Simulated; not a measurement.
# Timings for C3H9BO2: PBE, CCSD(T) and more

C3H9BO2 (SMILES CCB(O)OC) has 15 atoms, and is taken here as neutral and with spin multiplicity 1. A run at the CCSD(T)/def2-TZVPP level (312 basis functions) finished in 13 s, on one NVIDIA H100 GPU and 2 threads of an AMD EPYC 7R13 (Zen 3). Every run below took under a minute.

Neighbour distances include: C–O 1.41 Å, B–O 1.36 to 1.37 Å, C–C 1.52 Å, B–C 1.57 Å. Single points, computed with an electronic-structure code. Each run used one NVIDIA H100 GPU and 2 threads of an AMD EPYC 7R13 (Zen 3).

| Method | Basis | Energy (hartree) | Correlation energy (hartree) | HOMO–LUMO gap (eV) | Dipole (D) | Wall time | Notes |
| --- | --- | --- | --- | --- | --- | --- | --- |
| PBE-D4 | def2-TZVPP (312 functions) | −294.89591 | – | 6.96 | 1.59 | 5.5 s | also forces |
| r²SCAN-D4 | def2-TZVPP (312 functions) | −295.09758 | – | 7.97 | 1.61 | 6.0 s | also forces |
| B3LYP-D4 | def2-TZVPP (312 functions) | −295.29215 | – | 8.73 | 1.68 | 4.7 s | also forces |
| PBE0-D4 | def2-TZVPP (312 functions) | −294.92490 | – | 9.28 | – | 3.1 s |  |
| ωB97X-V | def2-TZVPP (312 functions) | −295.17246 | – | 13.51 | – | 5.5 s |  |
| B2PLYP | def2-TZVPP (312 functions) | −295.02511 | – | – | – | 7.0 s | 6 frozen orbitals |
| MP2 | def2-QZVPP (612 functions) | −294.67943 | −1.17812 | – | – | 6.0 s | 6 frozen orbitals |
| CCSD(T) | def2-TZVPP (312 functions) | −294.67588 | −1.18864 | – | – | 13 s | 6 frozen orbitals |

No ratio to PBE-D4/def2-TZVPP is drawn for the higher levels, because of different settings or a GPU on a shared host.

The CCSD(T)/def2-TZVPP run was launched with `dft run in.yaml --threads 2 --pin off --events-out ev --progress --plain --max-ram 32768MiB --backend cuda --devices 0, --max-vram 18GiB`.

Times are wall-clock times, each measured once on a shared host, where other jobs can slow it. Other jobs may have used the GPU too. The times of the program are those of a development build of December 2026. Unless noted, its times include a search for a lower state from other starts. The results hold for the settings shown, and need not be converged.
